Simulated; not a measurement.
# How long does r²SCAN take for NaGaSi3H6?

NaGaSi3H6 has 11 atoms, and is taken here as neutral and with spin multiplicity 1. A run at the r²SCAN-D4/def2-SVP level (131 basis functions) took 11 s, on 2 threads of an AMD EPYC (Zen 3). Every run below took under a minute.

Neighbour distances: Si–Si 2.19 to 2.28 Å, Si–H 1.45 to 1.54 Å. No bond of normal length joins its 6 pieces, which come within 2.05 Å. Single points, run with an electronic-structure code. Hardware for each run: 2 threads of an AMD EPYC (Zen 3).

| Method | Basis | Energy (hartree) | Wall time | Notes |
| --- | --- | --- | --- | --- |
| r²SCAN-D4 | def2-SVP (131 functions) | −2958.30700 | 11 s | no search from other starts |
| HF | STO-3G (60 functions) | −2920.43337 | 18 s |  |

No cost ratio is given, since the runs differ in settings.

The r²SCAN-D4/def2-SVP run was launched with `dft run input.yaml --threads 2 --pin off --max-ram 4350MiB --events-out events.jsonl --progress --plain --runs-dir runs`.

Each time is the wall time of a single run on a host shared with other jobs, which makes it rough. The program was a development build of December 2026, and later builds may differ in speed. Unless noted, its times include a search for a lower state from other starts. The results hold for the settings shown, and need not be converged.
